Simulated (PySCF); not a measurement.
C5H10GeO: results and run times by method

C5H10GeO (SMILES CO[CH]1C=C[CH2][GeH2]1) has 17 atoms, and is taken here as neutral and with spin multiplicity 1. An NMR calculation at the PBE0/pcSseg-1 level (193 basis functions) took 37 s in PySCF, on 1 thread of an Intel Xeon Platinum 8488C (Sapphire Rapids).

Neighbour distances include: Ge–C 1.98 to 2.02 Å, C–O 1.40 to 1.41 Å, C–C 1.32 to 1.50 Å, Ge–H 1.51 Å. NMR calculations, computed with PySCF 2.14.0 (with in-house routines). Settings: density fitting. Hardware for each run: 1 thread of an Intel Xeon Platinum 8488C (Sapphire Rapids).

Method    Basis                     Mean C shielding (ppm)  Mean H shielding (ppm)  HOMO–LUMO gap (eV)  Wall time  Notes
OLYP      pcSseg-1 (193 functions)  95.3                    27.64                   4.83                28 s       continuum solvent, benzene
PBE0      pcSseg-1 (193 functions)  96.9                    27.69                   7.14                37 s       also field gradients
mPW1PW91  STO-3G (58 functions)     164.0                   30.39                   7.38                6.8 s

No ratio to OLYP/pcSseg-1 is drawn for PBE0/pcSseg-1 or mPW1PW91/STO-3G, since the runs differ in settings.

Each time is the wall time of a single run on a shared host, where other jobs can slow it. The results hold for the settings shown, and need not be converged.
